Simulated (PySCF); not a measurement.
# How long does PBE0 take for C5H5O?

C5H5O (SMILES CC#CCC#[O+]) has 11 atoms, and is taken here with a charge of +1 and with spin multiplicity 1. An NMR calculation at the PBE0/pcSseg-1 level (127 basis functions) took 11 s in PySCF, on 1 thread of an Arm Neoverse V1.

Neighbour distances: C–O 1.12 Å, C–C 1.21 to 1.47 Å, C–H 1.09 to 1.10 Å. NMR calculations, computed with PySCF 2.14.0 (with in-house routines). Settings: density fitting. Hardware for each run: 1 thread of an Arm Neoverse V1.

| Method | Basis | Mean C shielding (ppm) | Mean H shielding (ppm) | HOMO–LUMO gap (eV) | Wall time | Notes |
| --- | --- | --- | --- | --- | --- | --- |
| OLYP | Sadlej pVTZ (189 functions) | 124.7 | 27.77 | 3.00 | 42 s | also field gradients and a triplet excitation |
| PBE0 | pcSseg-1 (127 functions) | 114.9 | 27.84 | 5.24 | 11 s | also field gradients |
| ωB97X-D | aug-pcSseg-1 (201 functions) | 115.3 | 28.16 | 8.91 | 29 s |  |

No ratio to OLYP is drawn for PBE0/pcSseg-1 or ωB97X-D/aug-pcSseg-1, since the runs differ in settings.

Each time is the wall time of a single run on a host shared with other jobs, which makes it rough. The results hold for the settings shown, and need not be converged.
